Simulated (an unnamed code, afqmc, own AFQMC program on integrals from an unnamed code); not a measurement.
# The cost of calculations on C2H3Cl2Si

C2H3Cl2Si has 8 atoms, and is taken here as neutral and with spin multiplicity 2. A run at the CCSD(T)/def2-QZVPP level (414 basis functions) took 2.9 min in the unnamed code, on one NVIDIA H100 GPU and 1 thread of an AMD EPYC 7R13 (Zen 3).

Neighbour distances: Si–Cl 2.07 Å, Si–C 1.86 Å, C–C 1.34 Å, C–H 1.10 Å. Single points, computed with the unnamed code. Settings: unrestricted. Each one ran with one NVIDIA H100 GPU and 1 thread of an AMD EPYC 7R13 (Zen 3).

| Method | Basis | Energy (hartree) | Correlation energy (hartree) | Wall time | Notes |
| --- | --- | --- | --- | --- | --- |
| PBE | def2-TZVP (191 functions) | −1287.38580 | – | 15 s |  |
| r²SCAN | def2-TZVP (191 functions) | −1287.88324 | – | 16 s |  |
| B3LYP | def2-TZVP (191 functions) | −1288.06428 | – | 15 s |  |
| PBE0 | def2-TZVP (191 functions) | −1287.49458 | – | 14 s |  |
| ωB97M-V | def2-TZVP (191 functions) | −1287.91240 | – | 17 s |  |
| B2PLYP | def2-TZVP (191 functions) | −1287.55827 | – | 17 s | 17 frozen orbitals |
| CCSD(T) | def2-TZVPP (230 functions) | −1286.41543 | −0.88179 | 20 s | 17 frozen orbitals |
| CCSD(T) | def2-QZVPP (414 functions) | −1286.51986 | −0.94845 | 2.9 min | 17 frozen orbitals |

No ratio to PBE/def2-TZVP is drawn for the higher levels, because of different settings or searches for a lower state.

The geometry is the same as above. Single point, run with afqmc (an in-house AFQMC program). Settings: def2-SVP (97 functions); unrestricted; 29 correlated electrons; integrals made beforehand. AFQMC/CISD (phaseless, with the CISD trial state; statistical error 0.37 millihartree) result: energy −1285.69728 hartree.

The CCSD(T)/def2-QZVPP run was launched with `dft run in.yaml --threads 1 --pin off --events-out ev --progress --plain --max-ram 24576MiB --backend cuda --devices 0, --max-vram 18GiB`.

Times are wall-clock times, each measured once on a shared host, where other jobs can slow it. Other jobs may have used the GPU too. The unnamed code was a development build of December 2026, and later builds may differ in speed. Unless noted, its times include a search for a lower state from other starts. Results belong to these settings; their convergence is not shown here.
